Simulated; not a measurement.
# AgSiH3O2 at 2 levels of theory: results, times and hardware

AgSiH3O2 (SMILES O[Si+](O)[AgH-]) has 7 atoms, and is taken here as neutral and with spin multiplicity 1. A run at the r²SCAN-D4/def2-SVP level (92 basis functions) needed 1.9 s, on 2 threads of an Arm Neoverse V1. Every run below took under ten seconds.

Neighbour distances: Ag–Si 2.45 Å, Si–O 1.61 Å, Ag–H 1.58 Å, O–H 0.96 Å. Single points, run with an electronic-structure code. Hardware for each run: 2 threads of an Arm Neoverse V1.
- r²SCAN-D4 (def2-SVP, 92 functions; no search from other starts; core potential): 1.9 s; energy −588.49508 hartree
- HF (STO-3G, 49 functions): 0.52 s; energy −5581.55558 hartree

No ratio is drawn from the two times, since the runs differ in settings.

The r²SCAN-D4/def2-SVP run was launched with `dft run input.yaml --threads 2 --pin off --max-ram 4350MiB --events-out events.jsonl --progress --plain --runs-dir runs`.

Each time is the wall time of a single run on a host shared with other jobs, which makes it rough. The times of the program are those of a development build of December 2026. Unless noted, its times include a search for a lower state from other starts. The results hold for the settings shown, and need not be converged.
